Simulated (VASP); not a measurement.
# What PBE and r²SCAN cost for PaSi2

The system is a crystal of composition PaSi2. A run at the r²SCAN level (3 atoms, 10×10×10 k mesh) needed 5.7 min in VASP, with 1 MPI rank on an Intel Xeon 6975P-C (Granite Rapids).

Cell: 3 atoms, space group P6/mmm, edges of 4.050, 4.050 and 3.928 Å, angles of 90°, 90° and 120°, 18.60 Å³ per atom. Single points with forces, stress and populations, run with VASP 6.6.1. Settings: a 10×10×10 k mesh; spin-polarised.

| Method | Basis | Gap (eV) | Pressure (GPa) | Wall time | Hardware |
| --- | --- | --- | --- | --- | --- |
| PBE | PAW (Pa, Si), 500 eV | none | −0.2 | 2.4 min | 1 MPI rank, AMD EPYC (Zen 5) |
| r²SCAN | PAW (Pa, Si), 520 eV | none | −1.4 | 5.7 min | 1 MPI rank, Intel Xeon 6975P-C (Granite Rapids) |

No cost ratio is given, since the runs differ in hardware and settings. The time of r²SCAN includes a first step with PBE, which took 64 s. A busy host probably lengthened the run of r²SCAN.

Each step of the r²SCAN run was launched with `mpirun -np 1 vasp_std > vasp.out`.

Each time is the wall time of a single run on a host shared with other jobs, which makes it rough. The results hold for the settings shown, and need not be converged.
